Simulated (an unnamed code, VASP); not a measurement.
# Timings for NaScSe2: PBE and r²SCAN

The system is a crystal of composition NaScSe2. A run at the r²SCAN level (8 atoms, 6×6×4 k mesh) finished in 42 s in the unnamed code, on 2 threads of an Arm Neoverse V1.

Cell: 8 atoms, space group Pmmn, edges of 3.895, 5.596 and 8.436 Å, angles of 90°, 22.98 Å³ per atom. Single points with forces, stress and bands on a path, run with the unnamed code. Settings: a 6×6×4 k mesh; no spin polarisation. Hardware for each run: 2 threads of an Arm Neoverse V1.
- PBE (plane waves to 420 eV with PAW): 20 s; gap 1.23 eV, pressure 0.9 GPa, largest force 0.041 eV/Å
- r²SCAN (plane waves to 500 eV with PAW): 42 s; gap 1.59 eV, pressure 0.0 GPa, largest force 0.003 eV/Å

No ratio is drawn from the two times, since the runs differ in settings.

Starting cell: 8 atoms, space group Pmmn, edges of 3.850, 5.539 and 8.415 Å, angles of 90°, 22.44 Å³ per atom. Relaxation of cell and atoms, run with VASP 6.6.1. Settings: plane waves to 600 eV with PAW (Na_pv, Sc_sv, Se); a 6×4×4 k mesh; no spin polarisation; r²SCAN+rVV10 with 1 MPI rank on an Intel Xeon. Result: relaxed volume 22.62 Å³/atom, gap 1.54 eV.

r²SCAN+rVV10 includes a first step with PBE.

The r²SCAN run was launched with `dft run input.yaml --threads 2 --pin off --max-ram 3686MiB --backend cpu --events-out ev --progress --plain --runs-dir out`.

Times are wall-clock times, each measured once on a host shared with other jobs, which makes it rough. The times of the unnamed code are those of a development build of December 2026. Gaps are read on the k mesh, which can miss the band edges. Results belong to these settings; their convergence is not shown here.
